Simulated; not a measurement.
AlBNH4Cl at 11 levels of theory: results, times and hardware

AlBNH4Cl has 8 atoms, and is taken here as neutral and with spin multiplicity 1. A run at the CCSD(T)/def2-TZVPP level (202 basis functions) took 17 s, on 2 threads of an Intel Xeon 6975P-C (Granite Rapids). Every run below took under a minute.

Neighbour distances include: Al–Cl 2.10 Å, Al–N 1.81 Å, Al–B 2.30 Å, B–N 1.37 Å. Single points, computed with an electronic-structure code. Each run used 2 threads of an Intel Xeon 6975P-C (Granite Rapids).

Method     Basis                       Energy (hartree)  Correlation energy (hartree)  HOMO–LUMO gap (eV)  Dipole (D)  Wall time  Notes
LDA        def2-TZVPP (202 functions)  −781.51754        –                             5.59                –           0.80 s
revPBE-D4  def2-TZVPP (202 functions)  −784.66552        –                             5.81                –           1.2 s
B97M-V     def2-TZVPP (202 functions)  −784.64611        –                             6.44                –           5.5 s
r²SCAN-D4  def2-TZVPP (202 functions)  −784.71417        –                             6.42                2.42        3.1 s      also forces
BHLYP-D4   def2-TZVPP (202 functions)  −784.78584        –                             10.28               –           2.0 s
HSE06-D4   def2-TZVPP (202 functions)  −784.43373        –                             7.29                –           2.1 s
PBE0-D4    def2-TZVPP (202 functions)  −784.45275        –                             8.08                –           2.2 s
PBE-QIDH   def2-TZVPP (202 functions)  −784.26778        –                             –                   –           3.0 s      12 frozen orbitals
MP2        def2-QZVPP (374 functions)  −783.72118        −0.62937                      –                   –           11 s       12 frozen orbitals
RPA@PBE    def2-TZVPP (202 functions)  −784.01335        −0.99101                      –                   –           2.7 s      12 frozen orbitals
CCSD(T)    def2-TZVPP (202 functions)  −783.71671        −0.64915                      –                   –           17 s       12 frozen orbitals

At the same numerical settings on the same kind of machine, PBE-QIDH/def2-TZVPP took about 2.5 times as long as revPBE-D4/def2-TZVPP, RPA@PBE/def2-TZVPP about 2.3 times and CCSD(T)/def2-TZVPP about 14 times. No ratio to revPBE-D4/def2-TZVPP is drawn for r²SCAN-D4/def2-TZVPP or MP2/def2-QZVPP, since the runs differ in settings.

The CCSD(T)/def2-TZVPP run was launched with:
    dft run in.yaml --threads 2 --pin off --events-out ev --progress --plain --max-ram 4352MiB

Times are wall-clock times, each measured once on a shared host, where other jobs can slow it. The program was a development build of December 2026, and later builds may differ in speed. Unless noted, its times include a search for a lower state from other starts. Results belong to these settings; their convergence is not shown here.
